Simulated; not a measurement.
# How long does RPA@PBE take for CCl5CoNO?

CCl5CoNO has 9 atoms, and is taken here with a charge of −3 and with spin multiplicity 1. A run at the RPA@PBE/def2-SVPD level (232 basis functions) took 1.8 min, on 6 threads of an Intel Xeon at 2.5 GHz, building on an earlier run.

Neighbour distances: Co–Cl 2.36 to 2.38 Å, Co–N 1.91 Å, C–O 1.24 Å, C–N 1.19 Å. Single points, run with an electronic-structure code. Settings: no search from other starts. Each one ran with 6 threads of an Intel Xeon at 2.5 GHz.

| Method | Basis | Energy (hartree) | Correlation energy (hartree) | HOMO–LUMO gap (eV) | Wall time | Notes |
| --- | --- | --- | --- | --- | --- | --- |
| PBE-D4 | def2-SVPD (232 functions) | −3849.68010 | – | 1.08 | 8.1 s | started from an earlier run |
| r²SCAN-D4 | def2-TZVPD (392 functions) | −3851.88347 | – | 1.77 | 30 s | started from an earlier run |
| HF | 6-31G (119 functions) | −3845.62127 | – | 12.05 | 6.0 s |  |
| B3LYP-D4 | 6-31G (119 functions) | −3851.68789 | – | 3.68 | 11 s |  |
| PBE0-D4 | def2-SVPD (232 functions) | −3849.81979 | – | 3.70 | 16 s | started from an earlier run |
| MP2 | def2-SVPD (232 functions) | −3846.70904 | −1.67210 | – | 30 s | 33 frozen orbitals; started from an earlier run |
| RPA@PBE | def2-SVPD (232 functions) | −3847.49661 | −2.68352 | – | 1.8 min | 33 frozen orbitals; started from an earlier run |

With matching settings and hardware, B3LYP-D4/6-31G took about 1.7 times as long as HF/6-31G. No ratio to HF/6-31G is drawn for PBE0-D4/def2-SVPD, MP2/def2-SVPD or RPA@PBE/def2-SVPD, since the runs differ in settings. The highest filled level lies above zero in at least one run, where the extra charge is then held only by the finite basis.

The RPA@PBE/def2-SVPD run was launched with `dft run in.yaml --threads 6 --pin off --events-out ev --progress --plain --max-ram 7833MiB`.

Each time is the wall time of a single run on a shared host, where other jobs can slow it. The times of the program are those of a development build of December 2026. Results belong to these settings; their convergence is not shown here.
